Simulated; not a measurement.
How long does CCSD(T) take for CNb?

CNb has 2 atoms, and is taken here with a charge of +1 and with spin multiplicity 1. A run at the CCSD(T)/def2-QZVPP level (138 basis functions) finished in 6.5 s, on one NVIDIA H100 GPU and 2 threads of an AMD EPYC 7R13 (Zen 3).

Neighbour distances: Nb–C 1.69 Å. Single points, run with an electronic-structure code. Settings: def2-QZVPP (138 functions); core potential.

Method   Energy (hartree)  Correlation energy (hartree)  Wall time  Hardware                                            Notes
BLYP     −94.58873         –                             7.5 s      1 × NVIDIA H100 + 2 threads, AMD EPYC 7R13 (Zen 3)  unrestricted
PBE      −94.58707         –                             12 s       1 × NVIDIA H100 + 2 threads, AMD EPYC 7R13 (Zen 3)  unrestricted
B97M-V   −94.60975         –                             18 s       1 × NVIDIA H100 + 2 threads, AMD EPYC 7R13 (Zen 3)  unrestricted
r²SCAN   −94.60889         –                             19 s       1 × NVIDIA H100 + 2 threads, AMD EPYC 7R13 (Zen 3)  unrestricted
HF       −93.84132         –                             20 s       1 thread, AMD EPYC 7R13 (Zen 3)                     unrestricted
B3LYP    −94.62993         –                             5.5 s      1 × NVIDIA H100 + 2 threads, AMD EPYC 7R13 (Zen 3)  unrestricted
PBE0     −94.54920         –                             13 s       1 × NVIDIA H100 + 2 threads, AMD EPYC 7R13 (Zen 3)  unrestricted
ωB97M-V  −94.51720         –                             4.7 s      1 × NVIDIA H100 + 2 threads, AMD EPYC 7R13 (Zen 3)  unrestricted
B2PLYP   −94.41510         –                             13 s       1 × NVIDIA H100 + 2 threads, AMD EPYC 7R13 (Zen 3)  5 frozen orbitals; unrestricted
CCSD(T)  −94.12529         −0.32267                      6.5 s      1 × NVIDIA H100 + 2 threads, AMD EPYC 7R13 (Zen 3)  5 frozen orbitals

No ratio to PBE is drawn for the higher levels, because of different settings or searches for a lower state. ⟨S²⟩ of the unrestricted determinant reaches 1.71, against 0.00 for a pure spin state.

The CCSD(T) run was launched with:
    dft run in.yaml --threads 2 --pin off --events-out ev --progress --plain --max-ram 24576MiB --backend cuda --devices 0, --max-vram 18GiB

Each time is the wall time of a single run on a shared host, where other jobs can slow it. Other jobs may have used the GPU too. The times of the program are those of a development build of December 2026. Unless noted, its times include a search for a lower state from other starts. Results belong to these settings; their convergence is not shown here.
